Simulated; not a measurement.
# Zr2S4 at 3 levels of theory: results, times and hardware

The system is a slab of composition Zr2S4. A relaxation of the atoms and part of the cell at the r²SCAN level (6 atoms, 9×9×1 k mesh) finished in 1.9 min, on 2 threads of an Intel Xeon Platinum 8259CL (Cascade Lake). Every run below took under five minutes.

Starting cell: 6 atoms, edges of 3.642, 3.642 and 43.282 Å, angles of 90°, 90° and 120°. Relaxations of the atoms and part of the cell, run with an electronic-structure code. Further output: fields on a grid. Settings: a 9×9×1 k mesh; no spin polarisation. Each one ran with 2 threads of an Intel Xeon Platinum 8259CL (Cascade Lake).

| Method | Basis | Gap (eV) | Wall time |
| --- | --- | --- | --- |
| LDA | PAW, 420 eV | 0.88 | 63 s |
| PBE | PAW, 420 eV | 1.19 | 88 s |
| r²SCAN | PAW, 500 eV | 1.55 | 1.9 min |

No ratio to PBE is drawn for r²SCAN, since the runs differ in settings.

The r²SCAN run was launched with `dft run input.yaml --threads 2 --pin off --max-ram 5120MiB --backend cpu --events-out ev --progress --plain --runs-dir out`.

Each time is the wall time of a single run on a shared host, where other jobs can slow it. The times of the program are those of a development build of December 2026. Gaps lie between the cell's highest filled and lowest empty level on the k mesh. The results hold for the settings shown, and need not be converged.
